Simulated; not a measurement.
# The cost of calculations on C2H2ClNO

C2H2ClNO has 7 atoms, and is taken here with a charge of +1 and with spin multiplicity 2. A run at the B3LYP/6-31G* level (83 basis functions) needed 20 s, on 1 thread of an Arm Neoverse V1.

Neighbour distances include: C–Cl 1.73 Å, C–O 1.19 Å, C–N 1.25 Å, C–C 1.51 Å. Single points, computed with an electronic-structure code. Settings: unrestricted. Hardware for each run: 1 thread of an Arm Neoverse V1.
- HF (3-21G, 53 functions): 2.2 s; energy −661.94573 hartree
- B3LYP (6-31G*, 83 functions): 20 s; energy −667.16663 hartree

No cost ratio is given, since the runs differ in settings. ⟨S²⟩ of the unrestricted determinant reaches 1.01, against 0.75 for a pure spin state.

The B3LYP/6-31G* run was launched with `dft run run.yaml --threads 1 --pin off --max-ram 2610MiB --events-out events.jsonl --progress --plain --runs-dir runs`.

Times are wall-clock times, each measured once on a shared host, where other jobs can slow it. The program was a development build of December 2026, and later builds may differ in speed. Unless noted, its times include a search for a lower state from other starts. Results belong to these settings; their convergence is not shown here.
